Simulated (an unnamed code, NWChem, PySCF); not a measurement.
# SiH3O at 18 levels of theory: results, times and hardware

SiH3O (SMILES [O-][SiH3]) has 5 atoms, and is taken here with a charge of −1 and with spin multiplicity 1.

Neighbour distances: Si–O 1.53 Å, Si–H 1.52 Å. Single points, run with the unnamed code. Settings: STO-3G (17 functions). Each one ran with 1 thread of an Arm Neoverse V1.

| Method | Energy (hartree) | Correlation energy (hartree) | Wall time | Notes |
| --- | --- | --- | --- | --- |
| PBE | −361.65064 | – | 0.91 s |  |
| revPBE | −361.82058 | – | 0.90 s |  |
| r²SCAN | −361.85272 | – | 2.1 s |  |
| HF | −360.93093 | – | 0.08 s |  |
| HSE06 | −361.69061 | – | 1.1 s |  |
| PBE0 | −361.70008 | – | 0.93 s |  |
| ωB97M-V | −361.90436 | – | 14 s |  |
| B2PLYP | −361.63000 | – | 1.3 s | 6 frozen orbitals |
| MP2 | −361.01159 | −0.08066 | 0.10 s | 6 frozen orbitals |
| RPA@PBE | −361.09060 | −0.18970 | 1.4 s | 6 frozen orbitals |
| CCSD(T) | −361.03743 | −0.10650 | 0.14 s | 6 frozen orbitals |
| CCSDT | −361.03818 | −0.10725 | 0.20 s | 6 frozen orbitals |
| CCSDT(Q) | −361.03811 | −0.10719 | 0.22 s | 6 frozen orbitals |
| CCSDTQ | −361.03801 | −0.10708 | 2.8 s | 6 frozen orbitals |
| full CI | −361.03783 | – | 0.50 s | 6 frozen orbitals |

With matching settings and hardware, ωB97M-V took about 6.3 times as long as r²SCAN, B2PLYP about 0.59 times and RPA@PBE about 0.63 times. A ratio under one can come from fewer iterations or a quieter host. No ratio to r²SCAN is drawn for some of the others, because of different settings or a very short run. CCSDTQ lies 0.58 millihartree below CCSD(T).

The geometry is the same as above. Single points, computed with PySCF 2.14.0. Settings: STO-3G (17 functions). Each one ran with 1 thread of an Arm Neoverse V1.

| Method | Energy (hartree) | Correlation energy (hartree) | HOMO–LUMO gap (eV) | Notes |
| --- | --- | --- | --- | --- |
| PBE | −361.65064 | – | 7.58 |  |
| r²SCAN | −361.85273 | – | 8.27 |  |
| B3LYP | −361.90011 | – | 9.77 |  |
| B2PLYP | −361.63000 | – | – | 6 frozen orbitals |
| MP2 | −361.01159 | −0.08066 | – | 6 frozen orbitals |
| CISD | −361.02860 | −0.09767 | – | 6 frozen orbitals |
| CCSD(T) | −361.03743 | −0.10650 | – | 6 frozen orbitals |
| CCSDT | −361.03818 | −0.10725 | – | 6 frozen orbitals |

No ratio to PBE is drawn for the higher levels, because of a very short run. The highest filled level lies above zero in at least one run, where the extra charge is then held only by the finite basis. CCSDT lies 0.75 millihartree below CCSD(T).

The geometry is the same as above. Single points, computed with NWChem 7.3.0. Hardware for each run: 1 thread of an Intel Xeon 6975P-C (Granite Rapids).

| Method | Basis | Energy (hartree) | Correlation energy (hartree) | HOMO–LUMO gap (eV) | Notes |
| --- | --- | --- | --- | --- | --- |
| BP86-D2 | cc-pVDZ-DK (47 functions) | −367.23305 | – | 5.65 | sfX2C |
| r²SCAN | STO-3G (17 functions) | −361.85272 | – | 8.27 | also forces |
| PBE0 | aug-cc-pVDZ (77 functions) | −366.35795 | – | 4.71 | also forces |
| CCSD(T) | 6-31G (28 functions) | −365.62966 | −0.20831 | – | 6 frozen orbitals |

No ratio to BP86-D2/cc-pVDZ-DK is drawn for r²SCAN/STO-3G, PBE0/aug-cc-pVDZ or CCSD(T)/6-31G, since the runs differ in settings. The highest filled level lies above zero in at least one run, where the extra charge is then held only by the finite basis.

The PBE0/aug-cc-pVDZ run was launched with `python run.py`.

Each time is the wall time of a single run on a host shared with other jobs, which makes it rough. The times of the unnamed code are those of a development build of December 2026. Unless noted, its times include a search for a lower state from other starts. The results hold for the settings shown, and need not be converged.
